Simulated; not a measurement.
# How long does CCSD(T) take for MgTe2?

MgTe2 has 3 atoms, and is taken here with a charge of +1 and with spin multiplicity 2. A run at the CCSD(T)/def2-TZVPP level (132 basis functions) took 33 s, on 4 threads of an Arm Neoverse V2, building on an earlier run. Every run below took under a minute.

Neighbour distances: Te–Te 2.97 Å, Mg–Te 2.59 Å. Single points, computed with an electronic-structure code. Settings: unrestricted; no search from other starts; core potential; started from an earlier run. Each run used 4 threads of an Arm Neoverse V2.

| Method | Basis | Energy (hartree) | Correlation energy (hartree) | Wall time | Notes |
| --- | --- | --- | --- | --- | --- |
| PBE-D4 | def2-TZVP (132 functions) | −735.80674 | – | 1.6 s |  |
| r²SCAN-D4 | def2-TZVP (132 functions) | −736.11940 | – | 3.6 s |  |
| PBE0-D4 | def2-TZVP (132 functions) | −735.85261 | – | 2.5 s |  |
| CCSD(T) | def2-TZVPP (132 functions) | −734.50533 | −1.06412 | 33 s | 9 frozen orbitals |

No ratio to PBE-D4/def2-TZVP is drawn for r²SCAN-D4/def2-TZVP, PBE0-D4/def2-TZVP or CCSD(T)/def2-TZVPP, because of different settings or a start from an earlier run.

The CCSD(T)/def2-TZVPP run was launched with `dft run in.yaml --threads 4 --pin off --events-out ev --progress --plain --max-ram 3916MiB`.

Each time is the wall time of a single run on a host shared with other jobs, which makes it rough. The program was a development build of December 2026, and later builds may differ in speed. The results hold for the settings shown, and need not be converged.
